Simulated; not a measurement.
# How long does PBE0 take for CH8Si3?

CH8Si3 has 12 atoms, and is taken here with a charge of +1 and with spin multiplicity 2. A run at the PBE0/def2-TZVPD level (238 basis functions) finished in 23 s, on 2 threads of an Arm Neoverse V2.

Neighbour distances: Si–Si 2.35 Å, Si–C 1.90 Å, Si–H 1.49 Å, C–H 1.09 to 1.10 Å. Single point with forces, computed with an electronic-structure code. Settings: pcseg-2 (244 functions); unrestricted. CAM-B3LYP took 11 s on 4 threads of an Arm Neoverse V2. Result: energy −911.09565 hartree.

Another geometry was used too. Neighbour distances: Si–Si 2.36 Å, Si–C 1.91 Å, Si–H 1.49 to 1.50 Å, C–H 1.10 Å. Single point, run with an electronic-structure code. Settings: def2-TZVPD (238 functions); unrestricted. PBE0 took 23 s on 2 threads of an Arm Neoverse V2. Result: energy −910.67675 hartree.

The PBE0/def2-TZVPD run was launched with `dft run input.yaml --threads 2 --pin off --max-ram 4350MiB --events-out events.jsonl --progress --plain --runs-dir runs`.

Each time is the wall time of a single run on a host shared with other jobs, which makes it rough. The times of the program are those of a development build of December 2026. Unless noted, its times include a search for a lower state from other starts. The results hold for the settings shown, and need not be converged.
